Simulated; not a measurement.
# What PBE and CCSDT(Q) cost for BGe2

BGe2 has 3 atoms, and is taken here as neutral and with spin multiplicity 4, which need not be its ground state. A run at the CCSDT(Q)/cc-pVTZ level (116 basis functions) finished in 51 s, on one NVIDIA H100 GPU and 2 threads of an AMD EPYC 7R13 (Zen 3). Every run below took under five minutes.

Neighbour distances: B–Ge 2.03 Å. Single points, computed with an electronic-structure code.

| Method | Basis | Energy (hartree) | Correlation energy (hartree) | Wall time | Hardware | Notes |
| --- | --- | --- | --- | --- | --- | --- |
| PBE | cc-pVTZ (116 functions) | −4178.12454 | – | 10 s | 1 × NVIDIA H100 + 2 threads, AMD EPYC 7R13 (Zen 3) | unrestricted |
| r²SCAN | cc-pVTZ (116 functions) | −4178.75008 | – | 6.5 s | 1 × NVIDIA H100 + 2 threads, AMD EPYC 7R13 (Zen 3) | unrestricted |
| HF | cc-pVTZ (116 functions) | −4175.39103 | – | 32 s | 1 thread, AMD EPYC 7R13 (Zen 3) | unrestricted |
| B3LYP | cc-pVTZ (116 functions) | −4178.88536 | – | 3.3 s | 1 × NVIDIA H100 + 2 threads, AMD EPYC 7R13 (Zen 3) | unrestricted |
| HSE06 | cc-pVTZ (116 functions) | −4178.22997 | – | 6.0 s | 1 × NVIDIA H100 + 2 threads, AMD EPYC 7R13 (Zen 3) | unrestricted |
| ωB97M-V | cc-pVTZ (116 functions) | −4178.55054 | – | 6.5 s | 1 × NVIDIA H100 + 2 threads, AMD EPYC 7R13 (Zen 3) | unrestricted |
| B2PLYP | cc-pVTZ (116 functions) | −4177.93732 | – | 3.4 s | 1 × NVIDIA H100 + 2 threads, AMD EPYC 7R13 (Zen 3) | 29 frozen orbitals; unrestricted |
| MP2 | cc-pVDZ (68 functions) | −4175.45036 | −0.20245 | 19 s | 1 thread, Intel Xeon Platinum 8488C (Sapphire Rapids) | 19 frozen orbitals; unrestricted |
| RPA@PBE | cc-pVTZ (116 functions) | −4175.77672 | −0.43789 | 14 s | 1 × NVIDIA H100 + 2 threads, AMD EPYC 7R13 (Zen 3) | 29 frozen orbitals; unrestricted |
| MRCISD+Q(11,11) | cc-pVDZ (68 functions) | −4175.46686 | – | 3.0 min | 1 thread, Intel Xeon Platinum 8488C (Sapphire Rapids) | frozen core; restricted open-shell |
| CCSD(T) | cc-pVTZ (116 functions) | −4175.64923 | −0.25820 | 27 s | 1 × NVIDIA H100 + 2 threads, AMD EPYC 7R13 (Zen 3) | 29 frozen orbitals; unrestricted |
| CCSDT(Q) | cc-pVTZ (116 functions) | −4175.65249 | −0.26146 | 51 s | 1 × NVIDIA H100 + 2 threads, AMD EPYC 7R13 (Zen 3) | 29 frozen orbitals; unrestricted |

No ratio to PBE/cc-pVTZ is drawn for the higher levels, because of different hardware or settings or searches for a lower state. CCSDT(Q)/cc-pVTZ lies 3.26 millihartree below CCSD(T)/cc-pVTZ.

The CCSDT(Q)/cc-pVTZ run was launched with `dft run in.yaml --threads 2 --pin off --events-out ev --progress --plain --max-ram 16896MiB --backend cuda --devices 0, --max-vram 18GiB`.

Each time is the wall time of a single run on a shared host, where other jobs can slow it. Other jobs may have used the GPU too. The program was a development build of December 2026, and later builds may differ in speed. Unless noted, its times include a search for a lower state from other starts. The results hold for the settings shown, and need not be converged.
